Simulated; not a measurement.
# What PBEsol and HSE06 cost for Ba8Ti8NO24

The system is a supercell of composition Ba8Ti8NO24 with a charge of −1 per cell. A run at the HSE06 level (41 atoms, 1×1×1 shifted k mesh) needed 14 s, on one NVIDIA GB300 GPU and 8 threads of an Arm Neoverse V2.

Cell: 41 atoms, edges of 7.940 Å, angles of 90°, 12.21 Å³ per atom. Single point with forces, populations and analysis of states, computed with an electronic-structure code. Settings: plane waves to 420 eV with PAW; a 1×1×1 shifted k mesh; no spin polarisation; symmetry off. HSE06 took 14 s on one NVIDIA GB300 GPU and 8 threads of an Arm Neoverse V2. Result: gap 2.56 eV, largest force 0.419 eV/Å.

Starting cell: 41 atoms, edges of 7.940 Å, angles of 90°, 12.21 Å³ per atom. Its atoms' positions may differ from those above. Relaxation of the atoms, run with an electronic-structure code. Further output: populations. Settings: plane waves to 420 eV with PAW; a 1×1×1 shifted k mesh; no spin polarisation; symmetry off. PBEsol took 80 s on 7 threads of an Arm Neoverse V2. Result: gap 1.38 eV.

The HSE06 run was launched with `dft run in.yaml --threads 8 --pin off --max-ram 118750MiB --runs-dir r --events-out ev --progress --plain --backend cuda --devices 0,`.

Times are wall-clock times, each measured once on a host shared with other jobs, which makes it rough. Other jobs may have used the GPU too. The times of the program are those of a development build of December 2026. Gaps lie between the cell's highest filled and lowest empty level on the k mesh. The 1×1×1 mesh is coarse, and a denser one would cost more. Results belong to these settings; their convergence is not shown here.
